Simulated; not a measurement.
# What PBE and r²SCAN cost for Pd6B

The system is a crystal of composition Pd6B. A relaxation of cell and atoms at the r²SCAN level (14 atoms, 4×4×4 k mesh) finished in 6.4 min, on 1 thread of an Arm Neoverse V2. Every run below took under ten minutes.

Starting cell: 14 atoms, space group Fddd, edges of 9.521, 9.077 and 5.010 Å, angles of 79.3°, 69.5° and 31.1°, 14.56 Å³ per atom. Relaxations of cell and atoms, computed with an electronic-structure code. Settings: no spin polarisation.

| Method | Basis | k mesh | Relaxed volume (Å³/atom) | Gap (eV) | Wall time | Hardware |
| --- | --- | --- | --- | --- | --- | --- |
| PBE | PAW, 420 eV | 8×8×8 | 14.35 | none | 2.1 min | 4 threads, Intel Xeon 6975P-C (Granite Rapids) |
| r²SCAN | PAW, 500 eV | 4×4×4 | 14.04 | none | 6.4 min | 1 thread, Arm Neoverse V2 |

No cost ratio is given, since the runs differ in hardware and settings.

The r²SCAN run was launched with `dft run input.yaml --threads 1 --pin off --max-ram 3072MiB --backend cpu --events-out ev --progress --plain --runs-dir out`.

Times are wall-clock times, each measured once on a host shared with other jobs, which makes it rough. The program was a development build of December 2026, and later builds may differ in speed. The results hold for the settings shown, and need not be converged.
